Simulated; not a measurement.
# CH9NSi2: results and run times by method

CH9NSi2 (SMILES C[SiH](N)[SiH3]) has 13 atoms, and is taken here as neutral and with spin multiplicity 1. A run at the CCSD(T)/def2-SVP level (109 basis functions) took 7.2 s, on 2 threads of an Arm Neoverse V1. Every run below took under five minutes.

Neighbour distances include: Si–Si 2.35 Å, Si–N 1.74 Å, Si–C 1.88 Å, Si–H 1.50 to 1.51 Å. Single points, computed with an electronic-structure code. Hardware for each run: 2 threads of an Arm Neoverse V1.
- MP2 (def2-TZVPP, 272 functions; 12 frozen orbitals): 6.6 s; energy −676.16885 hartree, correlation energy −0.65185 hartree
- CCSD(T) (def2-SVP, 109 functions; 12 frozen orbitals): 7.2 s; energy −675.79928 hartree, correlation energy −0.60371 hartree

No cost ratio is given, since the runs differ in settings.

Neighbour distances at the start include: Si–Si 2.22 Å, Si–N 1.82 Å, Si–C 1.87 Å, Si–H 1.46 Å. Geometry optimisation, computed with an electronic-structure code. Settings: STO-3G (37 functions). r²SCANh-D4 took 67 s on 1 thread of an Intel Xeon Platinum 8488C (Sapphire Rapids). Result: energy −669.28627 hartree, dipole 1.45 D.

Another geometry was used too. Neighbour distances include: Si–Si 2.31 Å, Si–N 1.73 Å, Si–C 1.90 Å, Si–H 1.47 to 1.48 Å. Single point, computed with an electronic-structure code. Settings: def2-SVP (109 functions); no search from other starts. r²SCAN-D4 took 2.1 s on 2 threads of an Arm Neoverse V1. Result: energy −676.91189 hartree.

The CCSD(T)/def2-SVP run was launched with `dft run input.yaml --threads 2 --pin off --max-ram 4350MiB --events-out events.jsonl --progress --plain --runs-dir runs`.

Times are wall-clock times, each measured once on a host shared with other jobs, which makes it rough. The times of the program are those of a development build of December 2026. Unless noted, its times include a search for a lower state from other starts. Results belong to these settings; their convergence is not shown here.
